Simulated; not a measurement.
The cost of calculations on CHBGe

CHBGe has 4 atoms, and is taken here with a charge of +1 and with spin multiplicity 2. A run at the MRCISD+Q(9,9)/cc-pVDZ level (60 basis functions) took 62 s, on 1 thread of an Intel Xeon at 2.5 GHz.

Neighbour distances: Ge–C 2.11 Å, B–Ge 1.93 Å, B–C 1.36 Å, C–H 1.08 Å. Single points, computed with an electronic-structure code.

Method         Basis                    Energy (hartree)  Correlation energy (hartree)  Wall time  Hardware                                            Notes
LDA            cc-pVDZ (60 functions)   −2136.27261       –                             6.0 s      1 thread, Intel Xeon at 2.5 GHz                     unrestricted
PBE            cc-pVDZ (60 functions)   −2139.67908       –                             11 s       1 thread, Intel Xeon at 2.5 GHz                     unrestricted
r²SCAN         cc-pVDZ (60 functions)   −2140.02517       –                             33 s       1 thread, Intel Xeon at 2.5 GHz                     unrestricted
HF             cc-pVDZ (60 functions)   −2138.05021       –                             25 s       1 thread, Intel Xeon at 2.5 GHz                     unrestricted
B3LYP          cc-pVDZ (60 functions)   −2140.12619       –                             8.5 s      1 thread, Intel Xeon at 2.5 GHz                     unrestricted
PBE0           cc-pVDZ (60 functions)   −2139.73096       –                             10 s       1 thread, Intel Xeon at 2.5 GHz                     unrestricted
ωB97M-V        cc-pVDZ (60 functions)   −2139.93771       –                             28 s       1 thread, Intel Xeon at 2.5 GHz                     unrestricted
B2PLYP         cc-pVDZ (60 functions)   −2139.59338       –                             25 s       1 thread, Intel Xeon at 2.5 GHz                     16 frozen orbitals; unrestricted
MP2            cc-pVDZ (60 functions)   −2138.30053       −0.25032                      2.8 s      1 thread, Intel Xeon at 2.5 GHz                     11 frozen orbitals; unrestricted; no search from other starts
RPA@PBE        cc-pVDZ (60 functions)   −2138.45598       −0.44853                      19 s       1 thread, Intel Xeon at 2.5 GHz                     16 frozen orbitals; unrestricted
RPA@PBE        cc-pVTZ (117 functions)  −2138.62884       −0.54145                      6.5 s      1 × NVIDIA H100 + 2 threads, AMD EPYC 7R13 (Zen 3)  16 frozen orbitals; unrestricted
MRCISD+Q(9,9)  cc-pVDZ (60 functions)   −2138.34276       –                             62 s       1 thread, Intel Xeon at 2.5 GHz                     frozen core; restricted open-shell
CCSDT          STO-3G (29 functions)    −2113.91379       −0.19219                      1.7 min    1 thread, Intel Xeon at 2.5 GHz                     no frozen orbitals; unrestricted; no search from other starts
CCSDT(Q)       STO-3G (29 functions)    −2113.91437       −0.19203                      2.0 min    1 thread, Intel Xeon at 2.5 GHz                     11 frozen orbitals; unrestricted; density fitting

No ratio to PBE/cc-pVDZ is drawn for the higher levels, because of different hardware or settings or searches for a lower state. ⟨S²⟩ of the unrestricted determinant reaches 1.43, against 0.75 for a pure spin state. The T1 diagnostic reaches 0.091, so coupled cluster is less dependable here than usual. A busy host probably lengthened the run of HF/cc-pVDZ.

The MRCISD+Q(9,9)/cc-pVDZ run was launched with:
    dft run in.yaml --threads 1 --pin off --events-out ev --progress --plain --max-ram 2393MiB

Times are wall-clock times, each measured once on a host shared with other jobs, which makes it rough. Other jobs may have used the GPU too. The program was a development build of December 2026, and later builds may differ in speed. Unless noted, its times include a search for a lower state from other starts. The results hold for the settings shown, and need not be converged.
